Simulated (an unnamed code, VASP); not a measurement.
# Cs2BaS2: results and run times by method

The system is a crystal of composition Cs2BaS2. A relaxation of cell and atoms at the r²SCAN+rVV10 level (5 atoms, 6×6×6 k mesh) took 2.3 min in the unnamed code, on 2 threads of an Arm Neoverse V2.

Starting cell: 5 atoms, space group Immm, edges of 7.029 Å, angles of 143.5°, 107.9° and 83.7°, 38.18 Å³ per atom. Relaxation of cell and atoms, run with the unnamed code. Settings: plane waves to 500 eV with PAW; a 6×6×6 k mesh; no spin polarisation. r²SCAN+rVV10 took 2.3 min on 2 threads of an Arm Neoverse V2. Result: relaxed volume 38.37 Å³/atom, gap 1.86 eV.

The cell is the same as at the start above. Single point with forces and stress, run with VASP 6.6.1. Settings: plane waves to 500 eV with PAW (Ba_sv, Cs_sv, S); a 6×6×6 k mesh; no spin polarisation; PBEsol. Result: gap 1.35 eV, pressure 0.4 GPa, largest force 0.118 eV/Å.

The r²SCAN+rVV10 run was launched with `dft run input.yaml --threads 2 --pin off --max-ram 2211MiB --backend cpu --events-out ev --progress --plain --runs-dir out`.

Each time is the wall time of a single run on a shared host, where other jobs can slow it. The times of the unnamed code are those of a development build of December 2026. Gaps are read on the k mesh, which can miss the band edges. The results hold for the settings shown, and need not be converged.
